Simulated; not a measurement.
# C2H7BeS at 2 levels of theory: results, times and hardware

C2H7BeS (SMILES [CH3][Be][SH+]C) has 11 atoms, and is taken here with a charge of +1 and with spin multiplicity 3, which need not be its ground state. A run at the PBE0/def2-TZVPD level (205 basis functions) needed 59 s, on 2 threads of an Intel Xeon at 2.5 GHz (Skylake/Cascade Lake). Every run below took under five minutes.

Neighbour distances include: C–S 1.85 Å, Be–S 2.07 Å, Be–C 1.64 Å, S–H 1.37 Å. Single point, computed with an electronic-structure code. Settings: def2-TZVPD (205 functions); unrestricted. PBE0 took 59 s on 2 threads of an Intel Xeon at 2.5 GHz (Skylake/Cascade Lake). Result: energy −492.69166 hartree.

Another geometry was used too. Neighbour distances include: C–S 1.83 Å, Be–S 2.05 Å, Be–C 1.68 Å, S–H 1.34 Å. Single point, run with an electronic-structure code. Settings: def2-SVP (90 functions); unrestricted; no search from other starts. r²SCAN-D4 took 6.0 s on 2 threads of an Intel Xeon at 2.5 GHz (Skylake/Cascade Lake). Result: energy −492.62613 hartree.

The PBE0/def2-TZVPD run was launched with `dft run input.yaml --threads 2 --pin off --max-ram 4350MiB --events-out events.jsonl --progress --plain --runs-dir runs`.

Each time is the wall time of a single run on a shared host, where other jobs can slow it. The times of the program are those of a development build of December 2026. Unless noted, its times include a search for a lower state from other starts. Results belong to these settings; their convergence is not shown here.
